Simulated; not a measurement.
# What PBE and CCSD(T) cost for SbH3Cl

SbH3Cl has 5 atoms, and is taken here with a charge of −1 and with spin multiplicity 1. A run at the CCSD(T)/def2-TZVPPD level (158 basis functions) needed 26 s, on 2 threads of an Arm Neoverse V2.

Neighbour distances: Sb–Cl 2.96 Å, Sb–H 1.71 to 1.79 Å. Single points, computed with an electronic-structure code. Settings: core potential. Hardware for each run: 2 threads of an Arm Neoverse V2.

| Method | Basis | Energy (hartree) | Correlation energy (hartree) | HOMO–LUMO gap (eV) | Wall time | Notes |
| --- | --- | --- | --- | --- | --- | --- |
| PBE-D4 | def2-TZVPPD (158 functions) | −702.13541 | – | – | 1.2 s |  |
| revPBE-D4 | def2-TZVPPD (158 functions) | −702.30582 | – | – | 1.2 s |  |
| B97M-V | def2-TZVPPD (158 functions) | −702.21692 | – | – | 4.8 s |  |
| r²SCAN-D4 | def2-TZVPPD (158 functions) | −702.39269 | – | – | 2.7 s |  |
| HSE06-D4 | def2-TZVPPD (158 functions) | −702.17339 | – | – | 1.8 s |  |
| PBE0-D4 | def2-TZVPPD (158 functions) | −702.18381 | – | 5.29 | 1.9 s |  |
| ωB97M-V | def2-TZVPPD (158 functions) | −702.25475 | – | – | 6.0 s |  |
| B2PLYP | def2-TZVPPD (158 functions) | −701.98639 | – | – | 3.0 s | 9 frozen orbitals |
| MP2 | def2-QZVPPD (266 functions) | −701.41235 | −0.84162 | – | 5.5 s | 9 frozen orbitals |
| CCSD(T) | def2-TZVPPD (158 functions) | −701.18286 | −0.62647 | – | 26 s | 9 frozen orbitals |

At the same numerical settings on the same kind of machine, ωB97M-V/def2-TZVPPD took about 4.8 times as long as PBE-D4/def2-TZVPPD, B2PLYP/def2-TZVPPD about 2.4 times and CCSD(T)/def2-TZVPPD about 20 times. No ratio to PBE-D4/def2-TZVPPD is drawn for MP2/def2-QZVPPD, since the runs differ in settings.

The CCSD(T)/def2-TZVPPD run was launched with `dft run in.yaml --threads 2 --pin off --events-out ev --progress --plain --max-ram 5222MiB`.

Times are wall-clock times, each measured once on a shared host, where other jobs can slow it. The program was a development build of December 2026, and later builds may differ in speed. Unless noted, its times include a search for a lower state from other starts. The results hold for the settings shown, and need not be converged.
